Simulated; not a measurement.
# C6H3BrN2: results and run times by method

C6H3BrN2 (SMILES N#Cc1ccc(Br)nc1) has 12 atoms, and is taken here as neutral and with spin multiplicity 1. A run at the CCSD(T)/def2-SVP level (159 basis functions) took 64 s, on 4 threads of an Arm Neoverse V2.

Neighbour distances: C–Br 1.90 Å, C–N 1.17 to 1.33 Å, C–C 1.39 to 1.43 Å, C–H 1.09 to 1.10 Å. Single points, run with an electronic-structure code. Each one ran with 4 threads of an Arm Neoverse V2.
- MP2 (def2-TZVPP, 338 functions; 17 frozen orbitals): 15 s; energy −2911.95075 hartree, correlation energy −1.57821 hartree
- CCSD(T) (def2-SVP, 159 functions; 17 frozen orbitals): 64 s; energy −2911.06372 hartree, correlation energy −1.38703 hartree

No ratio is drawn from the two times, since the runs differ in settings.

Another geometry was used too. Neighbour distances: C–Br 1.89 Å, C–N 1.15 to 1.32 Å, C–C 1.38 to 1.41 Å, C–H 1.08 Å. Single point, computed with an electronic-structure code. Settings: def2-SVP (159 functions); no search from other starts. r²SCAN-D4 took 2.1 s on 4 threads of an Arm Neoverse V2. Result: energy −2913.31852 hartree.

The CCSD(T)/def2-SVP run was launched with `dft run input.yaml --threads 4 --pin off --max-ram 7830MiB --events-out events.jsonl --progress --plain --runs-dir runs`.

Each time is the wall time of a single run on a host shared with other jobs, which makes it rough. The program was a development build of December 2026, and later builds may differ in speed. Unless noted, its times include a search for a lower state from other starts. The results hold for the settings shown, and need not be converged.
